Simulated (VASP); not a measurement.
How long does r²SCAN take for ZnH20O10Cl2?

The system is a disordered cell of composition ZnH20O10Cl2. A run at the r²SCAN-D3(BJ) level (33 atoms, 1×1×1 k mesh) took 2.4 min in VASP, with 1 MPI rank on an Intel Xeon. Every run below took under five minutes.

Cell: 33 atoms, edges of 7.153 Å, angles of 90°, 11.09 Å³ per atom. Single point with forces and stress, computed with VASP 6.6.1. Settings: plane waves to 580 eV with PAW (Cl, H, O, Zn); a 1×1×1 k mesh; no spin polarisation. r²SCAN-D3(BJ) took 2.4 min with 1 MPI rank on an Intel Xeon. Result: gap 4.62 eV, pressure 0.0 GPa, largest force 1.425 eV/Å.

The forces show that the atoms are well away from equilibrium. The time of r²SCAN-D3(BJ) includes a first step with PBE, which took 40 s.

Cell: 33 atoms, edges of 7.153 Å, angles of 90°, 11.09 Å³ per atom. Its atoms' positions may differ from those above. Single point with forces and stress, computed with VASP 6.6.1. Settings: plane waves to 520 eV with PAW (Cl, H, O, Zn); a 1×1×1 k mesh; no spin polarisation. PBE took 53 s with 1 MPI rank on an Intel Xeon. Result: gap 3.35 eV, pressure 0.1 GPa, largest force 5.051 eV/Å.

The forces show that the atoms are well away from equilibrium.

Each step of the r²SCAN-D3(BJ) run was launched with:
    mpirun -np 1 vasp_gam > vasp.out

Times are wall-clock times, each measured once on a host shared with other jobs, which makes it rough. Gaps lie between the cell's highest filled and lowest empty level on the k mesh. The 1×1×1 mesh is coarse, and a denser one would cost more. Results belong to these settings; their convergence is not shown here.
